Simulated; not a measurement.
# In31SnP32: results and run times by method

The system is a supercell of composition In31SnP32. A run at the HSE06 level (64 atoms, 1×1×1 shifted k mesh) finished in 92 s, on one NVIDIA GB300 GPU and 8 threads of an Arm Neoverse V2.

Cell: 64 atoms, edges of 11.756 Å, angles of 90°, 25.39 Å³ per atom. Single point with forces, populations and analysis of states, computed with an electronic-structure code. Settings: plane waves to 420 eV with PAW; a 1×1×1 shifted k mesh; spin-polarised; symmetry off. HSE06 took 92 s on one NVIDIA GB300 GPU and 8 threads of an Arm Neoverse V2. Result: largest force 0.141 eV/Å.

At one k point in this cell, the results of HSE06 may be off.

Starting cell: 64 atoms, edges of 11.756 Å, angles of 90°, 25.39 Å³ per atom. Its atoms' positions may differ from those above. Relaxation of the atoms, run with an electronic-structure code. Further output: populations. Settings: plane waves to 420 eV with PAW; a 1×1×1 shifted k mesh; spin-polarised; symmetry off. PBEsol took 10 s on one NVIDIA GB300 GPU and 8 threads of an Arm Neoverse V2. Result: gap 0.10 eV, net moment 0.99 μB.

The HSE06 run was launched with `dft run in.yaml --threads 8 --pin off --max-ram 118750MiB --runs-dir r --events-out ev --progress --plain --backend cuda --devices 0,`.

Each time is the wall time of a single run on a shared host, where other jobs can slow it. Other jobs may have used the GPU too. The times of the program are those of a development build of December 2026. With spin, its times can include a search for a lower state. Gaps lie between the cell's highest filled and lowest empty level on the k mesh. The results hold for the settings shown, and need not be converged.
